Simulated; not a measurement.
# The cost of calculations on Al31O47Cl

The system is a supercell of composition Al31O47Cl. A run at the r²SCAN level (79 atoms, 1×1×1 k mesh) took 11 s, on one NVIDIA H100 GPU and 4 threads of an AMD EPYC 7R13 (Zen 3). Every run below took under a minute.

Cell: 79 atoms, edges of 10.361 Å, angles of 55.3°, 8.87 Å³ per atom. Single points with forces, run with an electronic-structure code. Settings: a 1×1×1 k mesh; no spin polarisation. Hardware for each run: one NVIDIA H100 GPU and 4 threads of an AMD EPYC 7R13 (Zen 3).
- PBE (plane waves to 420 eV with PAW (an earlier set); started from an earlier run): 2.7 s; gap 0.04 eV, largest force 0.015 eV/Å
- r²SCAN (plane waves to 500 eV with PAW (an earlier set)): 11 s; gap 0.04 eV, largest force 0.225 eV/Å

No ratio is drawn from the two times, since the runs differ in settings.

Times are wall-clock times, each measured once on a shared host, where other jobs can slow it. Other jobs may have used the GPU too. The times of the program are those of a development build of December 2026. Gaps lie between the cell's highest filled and lowest empty level on the k mesh. The 1×1×1 mesh is coarse, and a denser one would cost more. The results hold for the settings shown, and need not be converged.
